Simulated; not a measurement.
# Sn23CO48: results and run times by method

The system is a supercell of composition Sn23CO48 with a charge of +1 per cell. A run at the r²SCAN level (72 atoms, 1×1×1 k mesh) finished in 23 s, on 8 threads of an Intel Xeon Platinum 8488C (Sapphire Rapids). Every run below took under a minute.

Cell: 72 atoms, edges of 9.655, 9.655 and 9.714 Å, angles of 90°, 12.58 Å³ per atom. Single points with forces, run with an electronic-structure code. Settings: a 1×1×1 k mesh; spin-polarised; total moment held. Each one ran with 8 threads of an Intel Xeon Platinum 8488C (Sapphire Rapids).

| Method | Basis | Gap (eV) | Largest force (eV/Å) | Net moment (μB) | Wall time | Notes |
| --- | --- | --- | --- | --- | --- | --- |
| PBE | PAW (an earlier set), 420 eV | 0.24 | 0.012 | 1.00 | 4.1 s | started from an earlier run |
| r²SCAN | PAW (an earlier set), 500 eV | 0.30 | 0.360 | 1.00 | 23 s |  |

No ratio is drawn from the two times, since the runs differ in settings.

The r²SCAN run was launched with `dft run input.yaml --threads 8 --pin off --max-ram 19783MiB --backend cpu --events-out ev --progress --plain --runs-dir out`.

Times are wall-clock times, each measured once on a shared host, where other jobs can slow it. The program was a development build of December 2026, and later builds may differ in speed. With spin, its times can include a search for a lower state. Gaps lie between the cell's highest filled and lowest empty level on the k mesh. Results belong to these settings; their convergence is not shown here.
